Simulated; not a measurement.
How long does r²SCAN take for C5H6F3P?

C5H6F3P (SMILES CC1CP1C(F)=C(F)F) has 15 atoms, and is taken here as neutral and with spin multiplicity 1. A run at the r²SCAN-D4/def2-SVP level (160 basis functions) needed 2.0 s, on 4 threads of an Arm Neoverse V2. Every run below took under ten seconds.

Neighbour distances: C–P 1.84 to 1.86 Å, C–F 1.32 to 1.35 Å, C–C 1.33 to 1.51 Å, C–H 1.08 to 1.09 Å. Single points, run with an electronic-structure code. Hardware for each run: 4 threads of an Arm Neoverse V2.

Method     Basis                     Energy (hartree)  Wall time  Notes
r²SCAN-D4  def2-SVP (160 functions)  −834.21469        2.0 s      no search from other starts
HF         STO-3G (55 functions)     −821.49982        0.20 s

No cost ratio is given, since the runs differ in settings.

The r²SCAN-D4/def2-SVP run was launched with:
    dft run input.yaml --threads 4 --pin off --max-ram 7830MiB --events-out events.jsonl --progress --plain --runs-dir runs

Each time is the wall time of a single run on a host shared with other jobs, which makes it rough. The program was a development build of December 2026, and later builds may differ in speed. Unless noted, its times include a search for a lower state from other starts. The results hold for the settings shown, and need not be converged.
